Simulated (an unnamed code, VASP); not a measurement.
CsNbCl2 at 2 levels of theory: results, times and hardware

The system is a crystal of composition CsNbCl2. A run at the HSEsol-D3(BJ) level (4 atoms, 5×5×2 k mesh) needed 11 min in VASP, with 1 MPI rank on an AMD EPYC 9R45 (Zen 5).

Starting cell: 4 atoms, space group P4/mmm, edges of 3.331, 3.331 and 8.486 Å, angles of 90°, 23.54 Å³ per atom. Relaxation of cell and atoms, computed with the unnamed code. Further output: fields on a grid. Settings: plane waves to 420 eV with PAW; a 14×14×6 k mesh; no spin polarisation; PBE. Result: relaxed volume 23.38 Å³/atom, no gap.

Another cell: 4 atoms, space group P4/mmm, edges of 3.191, 3.191 and 8.081 Å, angles of 90°, 20.57 Å³ per atom. Single point with forces, stress and fields on a grid, run with VASP 6.6.1. Settings: plane waves to 520 eV with PAW (Cl, Cs_sv, Nb_sv); a 5×5×2 k mesh; no spin polarisation. HSEsol-D3(BJ) (PRECFOCK = Fast) took 11 min with 1 MPI rank on an AMD EPYC 9R45 (Zen 5). Result: gap 0.09 eV, pressure 0.3 GPa, largest force 0.091 eV/Å.

The time of HSEsol-D3(BJ) includes a first step with PBE, which took 19 s.

Each step of the HSEsol-D3(BJ) run was launched with:
    mpirun -np 1 vasp_std > vasp.out

Times are wall-clock times, each measured once on a shared host, where other jobs can slow it. Gaps are read on the k mesh, which can miss the band edges. The results hold for the settings shown, and need not be converged.
